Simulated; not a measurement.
Timings for CH3AlN: PBE, CCSD(T) and more

CH3AlN has 6 atoms, and is taken here with a charge of +1 and with spin multiplicity 1. A run at the CCSD(T)/def2-TZVPP level (146 basis functions) finished in 9.5 s, on 2 threads of an Arm Neoverse V1.

Neighbour distances: Al–C 2.09 Å, C–N 1.14 Å, Al–H 1.56 Å, N–H 1.01 Å. Single points, computed with an electronic-structure code. Settings: def2-TZVPP (146 functions). Hardware for each run: 2 threads of an Arm Neoverse V1.

Method     Energy (hartree)  Correlation energy (hartree)  HOMO–LUMO gap (eV)  Wall time  Notes
PBE-D4     −336.56740        –                             –                   1.2 s
r²SCAN-D4  −336.73714        –                             –                   2.5 s
B3LYP-D4   −336.85554        –                             –                   1.6 s
PBE0-D4    −336.59292        –                             6.38                1.4 s
ωB97M-V    −336.77360        –                             –                   5.5 s
CCSD(T)    −336.20099        −0.44323                      –                   9.5 s      7 frozen orbitals

With matching settings and hardware, r²SCAN-D4 took about 2.2 times as long as PBE-D4, ωB97M-V about 4.8 times and CCSD(T) about 8.2 times.

The CCSD(T) run was launched with:
    dft run in.yaml --threads 2 --pin off --events-out ev --progress --plain --max-ram 4352MiB

Times are wall-clock times, each measured once on a host shared with other jobs, which makes it rough. The times of the program are those of a development build of December 2026. Unless noted, its times include a search for a lower state from other starts. Results belong to these settings; their convergence is not shown here.
